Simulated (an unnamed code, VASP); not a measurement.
# BeCAs2: results and run times by method

The system is a crystal of composition BeCAs2. A relaxation of cell and atoms at the r²SCAN+rVV10 level (8 atoms, 6×6×6 k mesh) took 36 min in VASP, with 1 MPI rank on an Intel Xeon.

Starting cell: 8 atoms, space group I-42d, edges of 5.861 Å, angles of 130.6°, 130.6° and 72.4°, 14.17 Å³ per atom. Relaxation of cell and atoms, run with VASP 6.6.1. Settings: plane waves to 660 eV with PAW (As, Be, C); a 6×6×6 k mesh; no spin polarisation. r²SCAN+rVV10 took 36 min with 1 MPI rank on an Intel Xeon. Result: relaxed volume 14.31 Å³/atom, gap 1.19 eV.

The time of r²SCAN+rVV10 includes a first relaxation with PBE, which took 6.2 min.

Starting cell: 8 atoms, space group I-42d, edges of 5.674 Å, angles of 131.8°, 131.8° and 70.5°, 12.43 Å³ per atom. Relaxation of cell and atoms, computed with the unnamed code. Settings: plane waves to 420 eV with PAW; a 6×6×6 k mesh; no spin polarisation. PBEsol result: relaxed volume 14.17 Å³/atom, gap 0.97 eV.

Each step of the r²SCAN+rVV10 run was launched with `mpirun -np 1 vasp_std > vasp.out`.

Times are wall-clock times, each measured once on a host shared with other jobs, which makes it rough. Gaps are read on the k mesh, which can miss the band edges. The results hold for the settings shown, and need not be converged.
